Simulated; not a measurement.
# Timings for CoAl: PBE, PBE0 and more

CoAl has 2 atoms, and is taken here with a charge of +1 and with spin multiplicity 2. A run at the PBE0-D4/def2-SVP level (49 basis functions) finished in 11 s, on 2 threads of an Intel Xeon Platinum 8488C (Sapphire Rapids). Every run below took under a minute.

Neighbour distances: Co–Al 2.46 Å. Single points, computed with an electronic-structure code. Settings: unrestricted. Each run used 2 threads of an Intel Xeon Platinum 8488C (Sapphire Rapids).

| Method | Basis | Energy (hartree) | Wall time | Notes |
| --- | --- | --- | --- | --- |
| LDA | def2-TZVPP | −1621.29653 | 15 s |  |
| PBE-D4 | def2-TZVPP | −1624.54745 | 28 s |  |
| r²SCAN-D4 | def2-TZVPP | −1624.86639 | 24 s |  |
| B3LYP-D4 | def2-TZVPP | −1624.97873 | 16 s |  |
| PBE0-D4 | def2-SVP (49 functions) | −1624.26911 | 11 s |  |
| ωB97M-V | def2-TZVPP | −1624.82333 | 59 s |  |
| B2PLYP | def2-TZVPP | −1624.62282 | 59 s | 10 frozen orbitals |

No ratio to PBE-D4/def2-TZVPP is drawn for the higher levels, because of different settings or searches for a lower state. ⟨S²⟩ of the unrestricted determinant reaches 1.77, against 0.75 for a pure spin state.

The PBE0-D4/def2-SVP run was launched with `dft run input.yaml --threads 2 --pin off --max-ram 5120MiB --backend cpu --events-out ev --progress --plain --runs-dir out`.

Times are wall-clock times, each measured once on a host shared with other jobs, which makes it rough. The times of the program are those of a development build of December 2026. Unless noted, its times include a search for a lower state from other starts. Results belong to these settings; their convergence is not shown here.
